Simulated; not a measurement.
How long does r²SCAN take for C3H6Al2?

C3H6Al2 has 11 atoms, and is taken here as neutral and with spin multiplicity 1. A run at the r²SCAN-D4/def2-SVP level (108 basis functions) needed 2.5 s, on 2 threads of an Arm Neoverse V2.

Neighbour distances include: Al–Al 2.79 Å, Al–C 1.96 to 2.31 Å, C–C 1.36 to 1.50 Å, Al–H 1.55 to 1.59 Å. Single points, computed with an electronic-structure code. Hardware for each run: 2 threads of an Arm Neoverse V2.

Method     Basis                     Energy (hartree)  Wall time  Notes
r²SCAN-D4  def2-SVP (108 functions)  −602.34216        2.5 s      no search from other starts
HF         STO-3G (39 functions)     −593.62830        0.18 s

No cost ratio is given, since the runs differ in settings.

The r²SCAN-D4/def2-SVP run was launched with:
    dft run input.yaml --threads 2 --pin off --max-ram 4350MiB --events-out events.jsonl --progress --plain --runs-dir runs

Times are wall-clock times, each measured once on a shared host, where other jobs can slow it. The times of the program are those of a development build of December 2026. Unless noted, its times include a search for a lower state from other starts. The results hold for the settings shown, and need not be converged.
